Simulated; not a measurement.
# The cost of calculations on CaAu5

The system is a crystal of composition CaAu5. A relaxation of cell and atoms at the r²SCAN level (6 atoms, 6×6×4 k mesh) took 45 s, on 1 thread of a virtual AMD Turin (Zen 5). Every run below took under a minute.

Starting cell: 6 atoms, space group P6/mmm, edges of 5.573, 5.573 and 4.476 Å, angles of 90°, 90° and 120°, 20.07 Å³ per atom. Relaxations of cell and atoms, computed with an electronic-structure code. Settings: a 6×6×4 k mesh; no spin polarisation.
- PBE (plane waves to 420 eV with PAW): 56 s on 1 thread of an Intel Xeon Platinum 8259CL (Cascade Lake); relaxed volume 21.21 Å³/atom, no gap
- r²SCAN (plane waves to 500 eV with PAW): 45 s on 1 thread of a virtual AMD Turin (Zen 5); relaxed volume 20.64 Å³/atom, no gap

No ratio is drawn from the two times, since the runs differ in hardware and settings.

The r²SCAN run was launched with `dft run input.yaml --threads 1 --pin off --max-ram 3072MiB --backend cpu --events-out ev --progress --plain --runs-dir out`.

Each time is the wall time of a single run on a host shared with other jobs, which makes it rough. The program was a development build of December 2026, and later builds may differ in speed. Results belong to these settings; their convergence is not shown here.
